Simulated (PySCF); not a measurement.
# The cost of calculations on C4H6BNSi

C4H6BNSi (SMILES [SiH3]c1ccbnc1) has 13 atoms, and is taken here as neutral and with spin multiplicity 1. A run at the PBE0/def2-SVP level (132 basis functions) took 5.0 s in PySCF, on 1 thread of an Arm Neoverse V1.

Neighbour distances include: Si–C 1.88 Å, C–N 1.32 Å, C–C 1.39 to 1.41 Å, B–N 1.32 Å. Single points, run with PySCF 2.14.0 (with in-house routines). Settings: density fitting. Each run used 1 thread of an Arm Neoverse V1.
- HF (6-31+G*, 142 functions; continuum solvent, methanol): 2.6 s; energy −522.98190 hartree, HOMO–LUMO gap 9.82 eV, dipole 2.33 D
- PBE0 (def2-SVP, 132 functions): 5.0 s; energy −524.41691 hartree, HOMO–LUMO gap 5.01 eV, dipole 1.40 D

No ratio is drawn from the two times, since the runs differ in settings.

Each time is the wall time of a single run on a host shared with other jobs, which makes it rough. The results hold for the settings shown, and need not be converged.
